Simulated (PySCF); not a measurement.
[The picture that belongs here is missing.]

This is the computed harmonic infrared spectrum of triplet FeH₂, Lorentzian lines of 8 cm⁻¹ full width. These are results of PySCF, Ur2SCAN, basis Fe def2-TZVP, H def2-TZVP (no relativity, density fitting), not measurements.

Q: Which bands make it up, and how are they assigned?

A: In C2v symmetry, counting bands above 1 % of the strongest: 618 cm⁻¹ (a1, bend, 100 km/mol); 1866 cm⁻¹ (b2, stretch, 151 km/mol); 1876 cm⁻¹ (a1, stretch, 32 km/mol). Bands closer than the line width merge.

Other spin states or occupations of the open shell can lie lower.

Run time: the PySCF run behind this (3 atoms in its input) took 14 s (wall time) on 4 threads (processor not recorded).
